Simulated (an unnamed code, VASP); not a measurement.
# How long does HSE06 take for CaSi23O48?

The system is a supercell of composition CaSi23O48 with a charge of −2 per cell. A run at the HSE06 level (72 atoms, 1×1×1 k mesh) took 12 min in VASP, on one NVIDIA H100 GPU and 4 MPI ranks on an AMD EPYC 7R13 (Zen 3).

Cell: 72 atoms, edges of 10.042, 10.042 and 11.019 Å, angles of 90°, 90° and 120°, 13.36 Å³ per atom. Single points with forces and stress, run with VASP 6.6.1. Settings: a 1×1×1 k mesh; no spin polarisation.

| Method | Basis | Largest force (eV/Å) | Wall time | Hardware | Notes |
| --- | --- | --- | --- | --- | --- |
| PBE | PAW (Ca_sv, O, Si), 520 eV | 0.112 | 7.6 min | 1 MPI rank, AMD EPYC (Zen 5) | also fields on a grid |
| r²SCAN | PAW (Ca_sv, O, Si), 580 eV | 0.513 | 6.2 min | 1 × NVIDIA H100 + 1 MPI rank, AMD EPYC 7R13 (Zen 3) |  |
| HSE06 | PAW (Ca_sv, O, Si), 520 eV | 0.652 | 12 min | 1 × NVIDIA H100 + 4 MPI ranks, AMD EPYC 7R13 (Zen 3) | PRECFOCK = Fast |

No ratio to PBE is drawn for r²SCAN or HSE06, since the runs differ in hardware and settings. The times of r²SCAN and HSE06 include a first step with PBE, which took 2.4 min and 3.5 min. A busy host probably lengthened the runs of r²SCAN and HSE06.

The cell is the same as above. Single points with forces, computed with the unnamed code. Settings: a 1×1×1 k mesh; no spin polarisation. Each run used 8 threads of an Intel Xeon Platinum 8488C (Sapphire Rapids).

| Method | Basis | Gap (eV) | Largest force (eV/Å) | Notes |
| --- | --- | --- | --- | --- |
| PBE | PAW (an earlier set), 420 eV | 4.41 | 0.025 | started from an earlier run |
| r²SCAN | PAW (an earlier set), 500 eV | 4.99 | 0.556 |  |
| HSE06 | PAW (an earlier set), 420 eV | 6.13 | 0.711 | started from an earlier run; also populations and analysis of states |

No ratio to PBE is drawn for r²SCAN or HSE06, since the runs differ in settings. The gap is 1.72 eV wider with HSE06 than with PBE.

Each step of the HSE06 (VASP) run was launched with `mpirun -np 4 vasp_gam > vasp.out`.

Each time is the wall time of a single run on a shared host, where other jobs can slow it. Other jobs may have used the GPU too. The unnamed code was a development build of December 2026. Gaps lie between the cell's highest filled and lowest empty level on the k mesh. The 1×1×1 mesh is coarse, and a denser one would cost more. Results belong to these settings; their convergence is not shown here.
